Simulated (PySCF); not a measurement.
# Timings for AlSiNH4Cl2: PBE, CCSD(T) and more

AlSiNH4Cl2 has 9 atoms, and is taken here as neutral and with spin multiplicity 1. A run at the CCSD(T)/def2-TZVPP level (255 basis functions) needed 9.9 min in PySCF, on 4 threads of an Intel Xeon 6975P-C (Granite Rapids).

Neighbour distances include: Al–Cl 2.08 Å, Si–N 1.73 Å, Al–N 1.76 Å, Si–H 1.48 to 1.49 Å. Single points, computed with PySCF 2.14.0. Settings: def2-TZVPP (255 functions); density fitting. Each run used 4 threads of an Intel Xeon 6975P-C (Granite Rapids).

| Method | Energy (hartree) | Correlation energy (hartree) | HOMO–LUMO gap (eV) | Dipole (D) | Wall time | Notes |
| --- | --- | --- | --- | --- | --- | --- |
| PBE-D4 | −1509.02496 | – | 5.06 | 1.53 | 8.4 s |  |
| SVWN5 | −1504.12053 | – | 4.92 | 1.59 | 6.3 s |  |
| r²SCAN-D4 | −1509.61842 | – | 5.80 | 1.58 | 15 s |  |
| B3LYP-D4 | −1509.84824 | – | 6.75 | 1.58 | 9.3 s |  |
| PBE0-D4 | −1509.15889 | – | 7.24 | 1.58 | 8.4 s |  |
| ωB97M-V | −1509.65514 | – | 11.17 | 1.55 | 35 s |  |
| B2PLYP | −1509.22130 | – | – | – | 8.4 s | 21 frozen orbitals |
| MP2 | −1507.70253 | −0.78037 | – | – | 3.3 s | 21 frozen orbitals |
| CCSD(T) | −1507.79619 | −0.87404 | – | – | 9.9 min | 21 frozen orbitals |

On like hardware and at like settings, B2PLYP took about as long as PBE-D4, MP2 about 0.39 times as long and CCSD(T) about 70 times as long. A ratio under one can come from fewer iterations or a quieter host. MP2 gives 89 % of the correlation energy of CCSD(T).

The CCSD(T) run was launched with `python input.py`.

Each time is the wall time of a single run on a shared host, where other jobs can slow it. The results hold for the settings shown, and need not be converged.
